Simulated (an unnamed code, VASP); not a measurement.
# ZrSn2O4: results and run times by method

The system is a crystal of composition ZrSn2O4. A relaxation of cell and atoms at the r²SCAN+rVV10 level (7 atoms, 8×8×6 k mesh) needed 2.2 min in the unnamed code, on 4 threads of an Arm Neoverse V1.

Starting cell: 7 atoms, space group C2/m, edges of 7.849, 7.849 and 4.866 Å, angles of 108.9°, 108.9° and 24.1°, 16.49 Å³ per atom. Relaxation of cell and atoms, run with the unnamed code. Settings: plane waves to 500 eV with PAW; an 8×8×6 k mesh; no spin polarisation. r²SCAN+rVV10 took 2.2 min on 4 threads of an Arm Neoverse V1. Result: relaxed volume 16.46 Å³/atom, gap 1.79 eV.

The cell is the same as at the start above. Single point with forces and stress, run with VASP 6.6.1. Settings: plane waves to 600 eV with PAW (O, Sn_d, Zr_sv); a 6×6×4 k mesh; no spin polarisation; PBEsol. Result: gap 1.55 eV, pressure 0.2 GPa, largest force 0.077 eV/Å.

The r²SCAN+rVV10 run was launched with `dft run input.yaml --threads 4 --pin off --max-ram 4608MiB --backend cpu --events-out ev --progress --plain --runs-dir out`.

Times are wall-clock times, each measured once on a shared host, where other jobs can slow it. The unnamed code was a development build of December 2026, and later builds may differ in speed. Gaps are read on the k mesh, which can miss the band edges. The results hold for the settings shown, and need not be converged.
